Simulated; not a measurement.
# Li2HF: results and run times by method

The system is a periodic cell of composition Li2HF. A run at the HSE06 level (64 atoms, 1×1×1 shifted k mesh) finished in 11 s, on one NVIDIA GB300 GPU and 8 threads of an Arm Neoverse V2. Every run below took under a minute.

Cell: 64 atoms, space group P1, edges of 8.012 Å, angles of 90°, 8.04 Å³ per atom. Single point with forces, populations and analysis of states, computed with an electronic-structure code. Settings: plane waves to 420 eV with PAW; a 1×1×1 shifted k mesh; no spin polarisation; symmetry off. HSE06 took 11 s on one NVIDIA GB300 GPU and 8 threads of an Arm Neoverse V2. Result: gap 6.87 eV, largest force 0.034 eV/Å.

Starting cell: 64 atoms, space group P1, edges of 7.988 Å, angles of 90°, 7.96 Å³ per atom. Relaxation of the atoms and part of the cell, run with an electronic-structure code. Further output: populations. Settings: plane waves to 420 eV with PAW; a 1×1×1 shifted k mesh; no spin polarisation; symmetry off. PBEsol took 6.9 s on one NVIDIA GB300 GPU and 8 threads of an Arm Neoverse V2. Result: relaxed volume 8.04 Å³/atom, gap 5.40 eV.

The HSE06 run was launched with `dft run in.yaml --threads 8 --pin off --max-ram 118750MiB --runs-dir r --events-out ev --progress --plain --backend cuda --devices 0,`.

Times are wall-clock times, each measured once on a host shared with other jobs, which makes it rough. Other jobs may have used the GPU too. The times of the program are those of a development build of December 2026. Gaps are read on the k mesh, which can miss the band edges. The 1×1×1 mesh is coarse, and a denser one would cost more. Results belong to these settings; their convergence is not shown here.
